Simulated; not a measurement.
# How long does MP2 take for Al2H4F2?

Al2H4F2 has 8 atoms, and is taken here with a charge of +1 and with spin multiplicity 2. A run at the MP2/def2-QZVPP level (374 basis functions) finished in 42 s, on 4 threads of an Arm Neoverse V2. Every run below took under a minute.

Neighbour distances: Al–Al 2.80 Å, Al–F 1.83 Å, Al–H 1.57 Å. Single points, run with an electronic-structure code. Settings: unrestricted. Each run used 4 threads of an Arm Neoverse V2.

| Method | Basis | Energy (hartree) | Correlation energy (hartree) | Wall time | Notes |
| --- | --- | --- | --- | --- | --- |
| PBE-D4 | def2-TZVPP (202 functions) | −686.38504 | – | 3.8 s |  |
| r²SCAN-D4 | def2-TZVPP (202 functions) | −686.72118 | – | 9.5 s |  |
| B3LYP-D4 | def2-TZVPP (202 functions) | −686.90721 | – | 5.5 s |  |
| PBE0-D4 | def2-TZVPP (202 functions) | −686.41785 | – | 5.5 s |  |
| ωB97M-V | def2-TZVPP (202 functions) | −686.73489 | – | 35 s |  |
| B2PLYP | def2-TZVPP (202 functions) | −686.49589 | – | 12 s | 12 frozen orbitals |
| MP2 | def2-QZVPP (374 functions) | −685.68307 | −0.71599 | 42 s | 12 frozen orbitals |

No ratio to PBE-D4/def2-TZVPP is drawn for the higher levels, because of different settings or searches for a lower state.

The MP2/def2-QZVPP run was launched with `dft run in.yaml --threads 4 --pin off --events-out ev --progress --plain --max-ram 10444MiB`.

Each time is the wall time of a single run on a shared host, where other jobs can slow it. The times of the program are those of a development build of December 2026. Unless noted, its times include a search for a lower state from other starts. Results belong to these settings; their convergence is not shown here.
